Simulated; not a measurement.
# How long does CCSD(T) take for C5H10Si2?

C5H10Si2 (SMILES C=C[SiH]1C=C[SiH2]C1) has 17 atoms, and is taken here as neutral and with spin multiplicity 1. A run at the CCSD(T)/def2-SVP level (156 basis functions) needed 35 s, on 4 threads of an Arm Neoverse V2.

Neighbour distances: Si–C 1.87 to 1.90 Å, C–C 1.34 to 1.35 Å, Si–H 1.50 Å, C–H 1.10 Å. Single points, computed with an electronic-structure code. Each one ran with 4 threads of an Arm Neoverse V2.

| Method | Basis | Energy (hartree) | Correlation energy (hartree) | Wall time | Notes |
| --- | --- | --- | --- | --- | --- |
| MP2 | def2-TZVPP (379 functions) | −774.15732 | −1.04955 | 14 s | 15 frozen orbitals |
| CCSD(T) | def2-SVP (156 functions) | −773.65845 | −0.97194 | 35 s | 15 frozen orbitals |

No cost ratio is given, since the runs differ in settings.

Another geometry was used too. Neighbour distances: Si–C 1.88 to 1.91 Å, C–C 1.32 to 1.33 Å, Si–H 1.47 Å, C–H 1.08 to 1.09 Å. Single point, run with an electronic-structure code. Settings: def2-SVP (156 functions); no search from other starts. r²SCAN-D4 took 2.4 s on 4 threads of an Arm Neoverse V2. Result: energy −775.01010 hartree.

The CCSD(T)/def2-SVP run was launched with `dft run input.yaml --threads 4 --pin off --max-ram 7830MiB --events-out events.jsonl --progress --plain --runs-dir runs`.

Times are wall-clock times, each measured once on a host shared with other jobs, which makes it rough. The program was a development build of December 2026, and later builds may differ in speed. Unless noted, its times include a search for a lower state from other starts. Results belong to these settings; their convergence is not shown here.
